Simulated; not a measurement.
Mg6N3: results and run times by method

Mg6N3 has 9 atoms, and is taken here with a charge of +1 and with spin multiplicity 3, which need not be its ground state. A run at the PBE0-D4/def2-TZVP level (285 basis functions) needed 12 s, on one NVIDIA H100 GPU and 2 threads of an AMD EPYC 7R13 (Zen 3). Every run below took under a minute.

Neighbour distances: Mg–Mg 2.68 to 3.34 Å, Mg–N 1.95 to 2.20 Å. Single points, run with an electronic-structure code. Settings: def2-TZVP (285 functions); unrestricted; no search from other starts. Each one ran with one NVIDIA H100 GPU and 2 threads of an AMD EPYC 7R13 (Zen 3).

Method        Energy (hartree)  Wall time  Notes
PBE-D4        −1363.74354       18 s       started from an earlier run
CAM-B3LYP-D4  −1364.54903       21 s       started from an earlier run
PBE0-D4       −1363.82132       12 s

No ratio to PBE-D4 is drawn for CAM-B3LYP-D4 or PBE0-D4, because of different settings or a start from an earlier run.

The PBE0-D4 run was launched with:
    dft run in.yaml --threads 2 --pin off --events-out ev --progress --plain --max-ram 32768MiB --backend cuda --devices 0, --max-vram 18GiB

Each time is the wall time of a single run on a shared host, where other jobs can slow it. Other jobs may have used the GPU too. The times of the program are those of a development build of December 2026. Results belong to these settings; their convergence is not shown here.
